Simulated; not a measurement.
# How long does r²SCAN take for C2H4Si?

C2H4Si (SMILES C=[C][SiH2-]) has 7 atoms, and is taken here with a charge of −1 and with spin multiplicity 2. A run at the r²SCAN-D4/def2-SVPD level (96 basis functions) finished in 6.1 s, on 2 threads of an AMD EPYC (Zen 3). Every run below took under ten seconds.

Neighbour distances: Si–C 1.78 Å, C–C 1.35 Å, Si–H 1.50 to 1.51 Å, C–H 1.10 to 1.11 Å. Single points, run with an electronic-structure code. Settings: unrestricted. Each one ran with 2 threads of an AMD EPYC (Zen 3).

| Method | Basis | Energy (hartree) | Wall time | Notes |
| --- | --- | --- | --- | --- |
| r²SCAN-D4 | def2-SVPD (96 functions) | −367.77398 | 6.1 s | no search from other starts |
| HF | STO-3G (23 functions) | −362.37507 | 1.1 s |  |

No ratio is drawn from the two times, since the runs differ in settings. ⟨S²⟩ of the unrestricted determinant reaches 0.98, against 0.75 for a pure spin state.

The r²SCAN-D4/def2-SVPD run was launched with `dft run input.yaml --threads 2 --pin off --max-ram 4350MiB --events-out events.jsonl --progress --plain --runs-dir runs`.

Times are wall-clock times, each measured once on a host shared with other jobs, which makes it rough. The program was a development build of December 2026, and later builds may differ in speed. Unless noted, its times include a search for a lower state from other starts. Results belong to these settings; their convergence is not shown here.
